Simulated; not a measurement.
How long does CCSDT(Q) take for GaPNH?

GaPNH has 4 atoms, and is taken here as neutral and with spin multiplicity 5, which need not be its ground state. A run at the CCSDT(Q)/cc-pVDZ level (64 basis functions) took 3.1 min, on 1 thread of an Arm Neoverse V2. Every run below took under five minutes.

Neighbour distances: Ga–P 2.15 Å, Ga–N 1.85 Å, P–H 1.43 Å. Single points, computed with an electronic-structure code. Settings: cc-pVDZ (64 functions); unrestricted. Each run used 1 thread of an Arm Neoverse V2.

Method     Energy (hartree)  Correlation energy (hartree)  Dipole (D)  Wall time  Notes
PBE        −2320.77188       –                             –           16 s
r²SCAN     −2321.22292       –                             1.32        49 s       also forces
HF         −2318.82242       –                             –           14 s
B3LYP      −2321.35315       –                             –           16 s
BHLYP      −2321.23753       –                             –           8.0 s
CAM-B3LYP  −2321.38221       –                             –           8.5 s
B2PLYP     −2320.68297       –                             –           12 s       20 frozen orbitals
MP2        −2319.05633       −0.23391                      –           13 s       20 frozen orbitals
RPA@PBE    −2319.24278       −0.46587                      –           22 s       20 frozen orbitals
CCSD(T)    −2319.10981       −0.28738                      –           74 s       20 frozen orbitals; also forces
CCSDT(Q)   −2319.11232       −0.28989                      –           3.1 min    20 frozen orbitals

No ratio to PBE is drawn for the higher levels, because of different settings or searches for a lower state. CCSDT(Q) lies 2.51 millihartree below CCSD(T). The T1 diagnostic reaches 0.046, so coupled cluster is less dependable here than usual.

The CCSDT(Q) run was launched with:
    dft run in.yaml --threads 1 --pin off --events-out ev --progress --plain --max-ram 2393MiB

Times are wall-clock times, each measured once on a shared host, where other jobs can slow it. The program was a development build of December 2026, and later builds may differ in speed. Unless noted, its times include a search for a lower state from other starts. The results hold for the settings shown, and need not be converged.
